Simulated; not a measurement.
# How long does CCSD(T) take for SiHO2?

SiHO2 has 4 atoms, and is taken here as neutral and with spin multiplicity 4, which need not be its ground state. A run at the CCSD(T)/def2-QZVPP level (214 basis functions) finished in 5.8 min, on 4 threads of an Arm Neoverse V2.

Neighbour distances: Si–O 1.67 Å, Si–H 1.52 Å. Single points, computed with an electronic-structure code.

| Method | Basis | Energy (hartree) | Correlation energy (hartree) | Wall time | Hardware | Notes |
| --- | --- | --- | --- | --- | --- | --- |
| PBE | cc-pVDZ (51 functions) | −440.08224 | – | 8.5 s | 1 thread, Arm Neoverse V1 | unrestricted |
| r²SCAN | cc-pVDZ (51 functions) | −440.29434 | – | 20 s | 1 thread, Arm Neoverse V1 | unrestricted |
| HF | cc-pVDZ (51 functions) | −439.16294 | – | 1.6 s | 1 thread, Arm Neoverse V1 | unrestricted |
| B3LYP | cc-pVDZ (51 functions) | −440.40342 | – | 5.5 s | 1 thread, Arm Neoverse V1 | unrestricted |
| PBE0 | cc-pVDZ (51 functions) | −440.10496 | – | 5.5 s | 1 thread, Arm Neoverse V1 | unrestricted |
| ωB97M-V | cc-pVDZ (51 functions) | −440.32031 | – | 24 s | 1 thread, Arm Neoverse V1 | unrestricted |
| B2PLYP | cc-pVDZ (51 functions) | −440.13285 | – | 6.5 s | 1 thread, Arm Neoverse V1 | 7 frozen orbitals; unrestricted |
| MP2 | cc-pVDZ (51 functions) | −439.52421 | −0.37135 | 3.8 s | 1 thread, Arm Neoverse V1 | no frozen orbitals; restricted open-shell |
| RPA@PBE | cc-pVDZ (51 functions) | −439.74287 | −0.69429 | 14 s | 1 thread, Arm Neoverse V1 | 7 frozen orbitals; unrestricted |
| FIC-NEVPT4(SD)(11,8) | STO-3G (20 functions) | −433.87678 | – | 4.7 s | 1 thread, Arm Neoverse V1 | frozen core; restricted open-shell |
| CCSD | cc-pVDZ (51 functions) | −439.55067 | −0.38773 | 9.0 s | 1 thread, Arm Neoverse V1 | 7 frozen orbitals; unrestricted |
| CCSD(T) | cc-pVDZ (51 functions) | −439.55912 | −0.39618 | 10 s | 1 thread, Arm Neoverse V1 | 7 frozen orbitals; unrestricted |
| CCSD(T) | def2-TZVPP (118 functions) | −439.76193 | −0.51196 | 27 s | 1 × NVIDIA H100 + 2 threads, AMD EPYC 7R13 (Zen 3) | 7 frozen orbitals; unrestricted |
| CCSD(T) | def2-QZVPP (214 functions) | −439.81881 | −0.55248 | 5.8 min | 4 threads, Arm Neoverse V2 | 7 frozen orbitals; unrestricted |
| CCSDT | 6-31G (33 functions) | −439.28291 | −0.25156 | 84 s | 1 thread, Arm Neoverse V1 | no frozen orbitals; restricted open-shell |
| CCSDT(Q) | cc-pVDZ (51 functions) | −439.56191 | −0.39897 | 3.3 min | 1 thread, Arm Neoverse V1 | 7 frozen orbitals; unrestricted |

No ratio to PBE/cc-pVDZ is drawn for the higher levels, because of different hardware or settings or searches for a lower state. CCSDT(Q)/cc-pVDZ lies 2.79 millihartree below CCSD(T)/cc-pVDZ.

The CCSD(T)/def2-QZVPP run was launched with `dft run in.yaml --threads 4 --pin off --events-out ev --progress --plain --max-ram 9574MiB`.

Each time is the wall time of a single run on a shared host, where other jobs can slow it. Other jobs may have used the GPU too. The times of the program are those of a development build of December 2026. Unless noted, its times include a search for a lower state from other starts. Results belong to these settings; their convergence is not shown here.
